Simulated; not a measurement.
# Ir14: results and run times by method

The system is a slab of composition Ir14. A run at the r²SCAN level (14 atoms, 14×14×1 k mesh) finished in 8.1 min, on 4 threads of an Arm Neoverse N1.

Starting cell: 14 atoms, edges of 7.129, 4.667 and 27.078 Å, angles of 90°, 90° and 29.2°. Relaxation of the atoms, computed with an electronic-structure code. Settings: plane waves to 420 eV with PAW (an earlier set); a 14×14×1 k mesh; no spin polarisation. LDA took 15 min on 4 threads of an Arm Neoverse N1. Result: no gap.

Another structure of this composition: 14 atoms, edges of 7.193, 4.709 and 27.177 Å, angles of 90°, 90° and 29.2°. Single point with forces, computed with an electronic-structure code. Settings: plane waves to 500 eV with PAW (an earlier set); a 14×14×1 k mesh; no spin polarisation. r²SCAN took 8.1 min on 4 threads of an Arm Neoverse N1. Result: no gap, largest force 2.140 eV/Å.

The forces show that the atoms are well away from equilibrium.

The r²SCAN run was launched with `dft run input.yaml --threads 4 --pin off --max-ram 10240MiB --backend cpu --events-out ev --progress --plain --runs-dir out`.

Times are wall-clock times, each measured once on a shared host, where other jobs can slow it. The times of the program are those of a development build of December 2026. Results belong to these settings; their convergence is not shown here.
